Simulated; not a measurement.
# How long does PBE0 take for W2Cl6?

W2Cl6 has 8 atoms, and is taken here with a charge of −1 and with spin multiplicity 2. A run at the PBE0-D4/def2-SVP level (172 basis functions) needed 36 s, on 4 threads of an Arm Neoverse V2. Every run below took under five minutes.

Neighbour distances: W–W 2.32 Å, W–Cl 2.27 Å. Single points, computed with an electronic-structure code. Settings: def2-SVP (172 functions); unrestricted; no search from other starts; core potential. Each run used 4 threads of an Arm Neoverse V2.
- PBE-D4 (started from an earlier run): 26 s; energy −2893.92203 hartree
- PBE0-D4: 36 s; energy −2894.01590 hartree
- ωB97M-V (started from an earlier run): 2.3 min; energy −2894.60411 hartree

No ratio to PBE-D4 is drawn for PBE0-D4 or ωB97M-V, because of different settings or a start from an earlier run. The highest filled level lies above zero in at least one run, where the extra charge is then held only by the finite basis.

The PBE0-D4 run was launched with `dft run in.yaml --threads 4 --pin off --events-out ev --progress --plain --max-ram 4787MiB`.

Each time is the wall time of a single run on a shared host, where other jobs can slow it. The program was a development build of December 2026, and later builds may differ in speed. The results hold for the settings shown, and need not be converged.
